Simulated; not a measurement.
# C2H6ClFSi: results and run times by method

C2H6ClFSi (SMILES C[SiH2]C(F)Cl) has 11 atoms, and is taken here as neutral and with spin multiplicity 1. A run at the CCSD(T)/def2-TZVPP level (261 basis functions) took 2.3 min, on 4 threads of an Arm Neoverse V2. Every run below took under five minutes.

Neighbour distances include: C–Cl 1.78 Å, Si–C 1.86 to 1.91 Å, C–F 1.37 Å, Si–H 1.49 Å. Single points, run with an electronic-structure code. Each run used 4 threads of an Arm Neoverse V2.

| Method | Basis | Energy (hartree) | Correlation energy (hartree) | HOMO–LUMO gap (eV) | Dipole (D) | Wall time | Notes |
| --- | --- | --- | --- | --- | --- | --- | --- |
| PBE-D4 | def2-TZVPP (261 functions) | −928.92063 | – | 5.97 | 1.45 | 2.1 s | also forces |
| r²SCAN-D4 | def2-TZVPP (261 functions) | −929.31255 | – | 6.59 | 1.58 | 4.4 s | also forces |
| PBE0-D4 | def2-TZVPP (261 functions) | −928.99790 | – | 8.35 | – | 2.6 s |  |
| ωB97M-V | def2-TZVPP (261 functions) | −929.34215 | – | 12.31 | 1.61 | 10 s | also forces |
| ωB97X-V | def2-TZVPP (261 functions) | −929.28991 | – | 12.81 | – | 7.0 s |  |
| B2PLYP | def2-TZVPP (261 functions) | −929.07618 | – | – | – | 4.6 s | 13 frozen orbitals |
| MP2 | def2-QZVPP (491 functions) | −928.21212 | −0.98635 | – | – | 18 s | 13 frozen orbitals |
| CCSD(T) | def2-TZVPP (261 functions) | −928.19686 | −1.00085 | – | – | 2.3 min | 13 frozen orbitals |

On like hardware and at like settings, r²SCAN-D4/def2-TZVPP took about 2.1 times as long as PBE-D4/def2-TZVPP, and ωB97M-V/def2-TZVPP about 4.7 times. No ratio to PBE-D4/def2-TZVPP is drawn for the other higher levels, since the runs differ in settings.

The CCSD(T)/def2-TZVPP run was launched with `dft run in.yaml --threads 4 --pin off --events-out ev --progress --plain --max-ram 10444MiB`.

Each time is the wall time of a single run on a shared host, where other jobs can slow it. The times of the program are those of a development build of December 2026. Unless noted, its times include a search for a lower state from other starts. Results belong to these settings; their convergence is not shown here.
